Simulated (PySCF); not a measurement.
# C5H7NO: results and run times by method

C5H7NO (SMILES CC1COC1C#N) has 14 atoms, and is taken here as neutral and with spin multiplicity 1. An NMR calculation at the PBE0/pcSseg-1 level (154 basis functions) needed 16 s in PySCF, on 1 thread of an Arm Neoverse V2.

Neighbour distances: C–O 1.43 Å, C–N 1.14 Å, C–C 1.45 to 1.55 Å, C–H 1.09 to 1.10 Å. NMR calculations, run with PySCF 2.14.0 (with in-house routines). Settings: density fitting. Each run used 1 thread of an Arm Neoverse V2.

| Method | Basis | Mean C shielding (ppm) | Mean H shielding (ppm) | HOMO–LUMO gap (eV) | Wall time | Notes |
| --- | --- | --- | --- | --- | --- | --- |
| KT3 | 6-311+G(2d,p) (231 functions) | 127.0 | 28.80 | 5.34 | 35 s |  |
| PBE0 | pcSseg-1 (154 functions) | 121.4 | 28.54 | 7.99 | 16 s | also field gradients |
| X3LYP | pcSseg-1 (154 functions) | 115.7 | 28.62 | 7.65 | 12 s |  |

No ratio to KT3/6-311+G(2d,p) is drawn for PBE0/pcSseg-1 or X3LYP/pcSseg-1, since the runs differ in settings.

Times are wall-clock times, each measured once on a shared host, where other jobs can slow it. The results hold for the settings shown, and need not be converged.
